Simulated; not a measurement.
# The cost of calculations on Ta4SiC

The system is a crystal of composition Ta4SiC. A relaxation of cell and atoms at the r²SCAN level (12 atoms, 8×6×6 k mesh) finished in 3.8 min, on 2 threads of an Arm Neoverse V2. Every run below took under five minutes.

Starting cell: 12 atoms, space group P4/mcc, edges of 5.065, 5.846 and 5.846 Å, angles of 90°, 14.43 Å³ per atom. Relaxation of cell and atoms, run with an electronic-structure code. Settings: plane waves to 500 eV with PAW; an 8×6×6 k mesh; no spin polarisation. r²SCAN took 3.8 min on 2 threads of an Arm Neoverse V2. Result: relaxed volume 14.42 Å³/atom, no gap.

Starting cell: 12 atoms, space group I422, edges of 5.055, 5.811 and 5.811 Å, angles of 90°, 14.22 Å³ per atom. Relaxation of cell and atoms, run with an electronic-structure code. Settings: plane waves to 420 eV with PAW; an 8×6×6 k mesh; no spin polarisation. PBEsol took 2.6 min on 2 threads of an Intel Xeon Platinum 8259CL (Cascade Lake). Result: relaxed volume 14.32 Å³/atom, no gap.

The r²SCAN run was launched with `dft run input.yaml --threads 2 --pin off --max-ram 5120MiB --backend cpu --events-out ev --progress --plain --runs-dir out`.

Times are wall-clock times, each measured once on a host shared with other jobs, which makes it rough. The program was a development build of December 2026, and later builds may differ in speed. Results belong to these settings; their convergence is not shown here.
